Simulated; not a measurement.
C6H6N2O2 at 7 levels of theory: results, times and hardware

C6H6N2O2 (SMILES Cc1cnc(C(=O)O)cn1) has 16 atoms, and is taken here as neutral and with spin multiplicity 1. A run at the B2PLYP/def2-TZVPP level needed 12 s, on 8 threads of an AMD EPYC 7R43 (Zen 3).

Neighbour distances include: C–O 1.20 to 1.33 Å, C–N 1.32 to 1.33 Å, C–C 1.39 to 1.49 Å, O–H 0.97 Å. Single points, computed with an electronic-structure code. Settings: def2-TZVPP. Each one ran with 8 threads of an AMD EPYC 7R43 (Zen 3).

Method     Energy (hartree)  Wall time  Notes
LDA        −488.35959        2.3 s
PBE-D4     −491.85647        3.0 s
r²SCAN-D4  −492.15170        4.7 s
B3LYP-D4   −492.43571        4.5 s
PBE0-D4    −491.86492        4.3 s
ωB97M-V    −492.25124        9.8 s
B2PLYP     −492.03160        12 s       10 frozen orbitals

With matching settings and hardware, r²SCAN-D4 took about 1.6 times as long as PBE-D4, ωB97M-V about 3.3 times and B2PLYP about 4.0 times.

The B2PLYP run was launched with:
    dft run input.yaml --threads 8 --pin off --max-ram 22528MiB --backend cpu --events-out ev --progress --plain --runs-dir out

Times are wall-clock times, each measured once on a host shared with other jobs, which makes it rough. The program was a development build of December 2026, and later builds may differ in speed. Unless noted, its times include a search for a lower state from other starts. The results hold for the settings shown, and need not be converged.
